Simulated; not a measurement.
# CH4O3W: results and run times by method

CH4O3W has 9 atoms, and is taken here with a charge of +1 and with spin multiplicity 2. A run at the PBE0-D4/def2-TZVP level (188 basis functions) needed 9.5 s, on 4 threads of an Intel Xeon 6975P-C (Granite Rapids), building on an earlier run.

Neighbour distances: W–O 1.89 Å, W–C 1.75 Å, O–H 0.96 Å, C–H 1.09 Å. Single points, computed with an electronic-structure code. Settings: def2-TZVP (188 functions); unrestricted; no search from other starts; core potential; started from an earlier run. Each run used 4 threads of an Intel Xeon 6975P-C (Granite Rapids).
- PBE-D4: 6.5 s; energy −332.93993 hartree
- r²SCAN-D4: 28 s; energy −333.08104 hartree
- PBE0-D4: 9.5 s; energy −332.86407 hartree

No ratio to PBE-D4 is drawn for r²SCAN-D4 or PBE0-D4, because of a start from an earlier run.

The PBE0-D4 run was launched with `dft run in.yaml --threads 4 --pin off --events-out ev --progress --plain --max-ram 3916MiB`.

Each time is the wall time of a single run on a shared host, where other jobs can slow it. The times of the program are those of a development build of December 2026. Results belong to these settings; their convergence is not shown here.
